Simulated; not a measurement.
# C4H9NS at 3 levels of theory: results, times and hardware

C4H9NS (SMILES CCN=C(C)S) has 15 atoms, and is taken here as neutral and with spin multiplicity 1. A run at the CCSD(T)/def2-SVP level (133 basis functions) took 45 s, on 2 threads of an Intel Xeon at 2.5 GHz (Skylake/Cascade Lake). Every run below took under a minute.

Neighbour distances include: C–S 1.82 Å, C–N 1.26 to 1.45 Å, C–C 1.51 to 1.53 Å, S–H 1.35 Å. Single points, run with an electronic-structure code. Each one ran with 2 threads of an Intel Xeon at 2.5 GHz (Skylake/Cascade Lake).

| Method | Basis | Energy (hartree) | Correlation energy (hartree) | Wall time | Notes |
| --- | --- | --- | --- | --- | --- |
| MP2 | def2-TZVPP (323 functions) | −609.83597 | −1.06919 | 26 s | 10 frozen orbitals |
| CCSD(T) | def2-SVP (133 functions) | −609.35610 | −0.96298 | 45 s | 10 frozen orbitals |

No cost ratio is given, since the runs differ in settings.

Another geometry was used too. Neighbour distances include: C–S 1.76 Å, C–N 1.26 to 1.44 Å, C–C 1.50 to 1.52 Å, S–H 1.33 Å. Single point, run with an electronic-structure code. Settings: def2-SVP (133 functions); no search from other starts. r²SCAN-D4 took 5.4 s on 2 threads of an Intel Xeon at 2.5 GHz (Skylake/Cascade Lake). Result: energy −610.33533 hartree, HOMO–LUMO gap 5.05 eV.

The CCSD(T)/def2-SVP run was launched with `dft run input.yaml --threads 2 --pin off --max-ram 5220MiB --events-out events.jsonl --progress --plain --runs-dir runs`.

Each time is the wall time of a single run on a shared host, where other jobs can slow it. The times of the program are those of a development build of December 2026. Unless noted, its times include a search for a lower state from other starts. The results hold for the settings shown, and need not be converged.
